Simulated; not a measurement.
# What PBE and CCSD(T) cost for C3H5CuN2

C3H5CuN2 has 11 atoms, and is taken here as neutral and with spin multiplicity 1. A run at the CCSD(T)/def2-SVP level (126 basis functions) took 18 s, on 4 threads of an Arm Neoverse V1, building on an earlier run.

Neighbour distances include: Cu–N 1.91 Å, N–N 1.35 Å, C–N 1.35 to 1.36 Å, C–C 1.39 to 1.41 Å. Single points, computed with an electronic-structure code. Settings: no search from other starts. Each run used 4 threads of an Arm Neoverse V1.

| Method | Basis | Energy (hartree) | Correlation energy (hartree) | HOMO–LUMO gap (eV) | Dipole (D) | Wall time | Notes |
| --- | --- | --- | --- | --- | --- | --- | --- |
| PBE-D4 | def2-TZVP (230 functions) | −1866.92677 | – | 2.76 | 6.93 | 3.6 s | started from an earlier run; also forces |
| B97M-V | def2-TZVP (230 functions) | −1867.07554 | – | 2.99 | – | 15 s | started from an earlier run |
| r²SCAN-D4 | def2-TZVP (230 functions) | −1867.29219 | – | 2.93 | – | 6.5 s | started from an earlier run |
| HF | STO-3G (48 functions) | −1842.78840 | – | 6.23 | – | 0.60 s |  |
| PBE0-D4 | def2-TZVP (230 functions) | −1866.92174 | – | 4.69 | – | 4.9 s | started from an earlier run |
| ωB97M-V | def2-TZVP (230 functions) | −1867.24531 | – | 9.10 | – | 13 s | started from an earlier run |
| ωB97X-V | def2-TZVP (230 functions) | −1867.19189 | – | 9.18 | – | 11 s | started from an earlier run |
| MP2 | def2-TZVP (230 functions) | −1865.72541 | −1.34870 | – | – | 4.5 s | 14 frozen orbitals; started from an earlier run |
| CCSD(T) | def2-SVP (126 functions) | −1865.00234 | −1.10559 | – | – | 18 s | 14 frozen orbitals; started from an earlier run |

No ratio to PBE-D4/def2-TZVP is drawn for the higher levels, since the runs differ in settings.

The CCSD(T)/def2-SVP run was launched with `dft run in.yaml --threads 4 --pin off --events-out ev --progress --plain --max-ram 4787MiB`.

Each time is the wall time of a single run on a host shared with other jobs, which makes it rough. The program was a development build of December 2026, and later builds may differ in speed. Results belong to these settings; their convergence is not shown here.
